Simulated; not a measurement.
# The cost of calculations on Ga4Al4

Ga4Al4 has 8 atoms, and is taken here as neutral and with spin multiplicity 1. A run at the MP2/def2-SVP level (200 basis functions) needed 12 s, on 4 threads of an Arm Neoverse V2, building on an earlier run. Every run below took under a minute.

Neighbour distances: Ga–Ga 2.45 to 2.47 Å, Ga–Al 2.47 to 2.80 Å, Al–Al 2.58 to 2.93 Å. Single points, run with an electronic-structure code. Settings: no search from other starts; started from an earlier run. Hardware for each run: 4 threads of an Arm Neoverse V2.
- PBE-D4 (def2-TZVP, 340 functions; also forces): 10 s; energy −8667.59620 hartree, HOMO–LUMO gap 0.93 eV, dipole 0.65 D
- revPBE-D4 (def2-TZVP, 340 functions): 8.5 s; energy −8668.52766 hartree, HOMO–LUMO gap 0.95 eV
- r²SCAN-D4 (def2-TZVP, 340 functions): 20 s; energy −8669.10219 hartree, HOMO–LUMO gap 1.09 eV
- PBE0-D4 (def2-TZVP, 340 functions): 27 s; energy −8667.79689 hartree, HOMO–LUMO gap 2.04 eV
- PBE-QIDH (def2-TZVP, 340 functions; 56 frozen orbitals): 32 s; energy −8666.05663 hartree
- MP2 (def2-SVP, 200 functions; 56 frozen orbitals): 12 s; energy −8660.45631 hartree, correlation energy −1.16537 hartree

No ratio to PBE-D4/def2-TZVP is drawn for the higher levels, since the runs differ in settings.

The MP2/def2-SVP run was launched with `dft run in.yaml --threads 4 --pin off --events-out ev --progress --plain --max-ram 4787MiB`.

Times are wall-clock times, each measured once on a host shared with other jobs, which makes it rough. The times of the program are those of a development build of December 2026. Results belong to these settings; their convergence is not shown here.
